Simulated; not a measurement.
# How long does CCSD(T) take for C4H8AlN?

C4H8AlN (SMILES C#C[CH2][Al]([CH3])[NH2]) has 14 atoms, and is taken here as neutral and with spin multiplicity 1. A run at the CCSD(T)/def2-SVP level (128 basis functions) needed 11 s, on 2 threads of an Intel Xeon 6975P-C (Granite Rapids). Every run below took under a minute.

Neighbour distances include: Al–N 1.77 Å, Al–C 1.95 to 1.99 Å, C–C 1.22 to 1.45 Å, N–H 1.01 to 1.02 Å. Single points, computed with an electronic-structure code. Each run used 2 threads of an Intel Xeon 6975P-C (Granite Rapids).

| Method | Basis | Energy (hartree) | Correlation energy (hartree) | Wall time | Notes |
| --- | --- | --- | --- | --- | --- |
| MP2 | def2-TZVPP (309 functions) | −453.52386 | −0.94723 | 9.6 s | 10 frozen orbitals |
| CCSD(T) | def2-SVP (128 functions) | −453.10567 | −0.85510 | 11 s | 10 frozen orbitals |

No ratio is drawn from the two times, since the runs differ in settings.

Another geometry was used too. Neighbour distances include: Al–N 1.78 Å, Al–C 1.99 to 2.02 Å, C–C 1.20 to 1.44 Å, N–H 1.01 Å. Single point, computed with an electronic-structure code. Settings: def2-SVP (128 functions); no search from other starts. r²SCAN-D4 took 1.9 s on 2 threads of an Intel Xeon 6975P-C (Granite Rapids). Result: energy −454.01073 hartree, HOMO–LUMO gap 5.38 eV.

The CCSD(T)/def2-SVP run was launched with `dft run input.yaml --threads 2 --pin off --max-ram 5220MiB --events-out events.jsonl --progress --plain --runs-dir runs`.

Each time is the wall time of a single run on a shared host, where other jobs can slow it. The program was a development build of December 2026, and later builds may differ in speed. Unless noted, its times include a search for a lower state from other starts. The results hold for the settings shown, and need not be converged.
